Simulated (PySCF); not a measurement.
# C2H4OS: results and run times by method

C2H4OS has 8 atoms, and is taken here as neutral and with spin multiplicity 1. A run at the HSE06/ma-def2-TZVP level (170 basis functions) finished in 13 s in PySCF, on 1 thread of an Arm Neoverse V1.

Neighbour distances: C–O 1.24 Å, C–C 1.41 Å, S–H 1.35 Å, C–H 1.09 to 1.12 Å. No bond of normal length joins C2H3O and HS, which come within 2.62 Å. Single points, run with PySCF 2.14.0 (with in-house routines). Settings: ma-def2-TZVP (170 functions); density fitting. Each run used 1 thread of an Arm Neoverse V1.
- HSE06: 13 s; energy −551.72988 hartree, HOMO–LUMO gap 2.37 eV, dipole 2.18 D
- M06: 12 s; energy −551.89923 hartree, HOMO–LUMO gap 3.13 eV, dipole 2.21 D
- ωB97X-D3(BJ): 5.5 s; energy −552.06699 hartree, HOMO–LUMO gap 7.54 eV, dipole 2.25 D

No ratio to HSE06 is drawn for M06 or ωB97X-D3(BJ), because of different settings or possibly different loads on the hosts.

Times are wall-clock times, each measured once on a shared host, where other jobs can slow it. The results hold for the settings shown, and need not be converged.
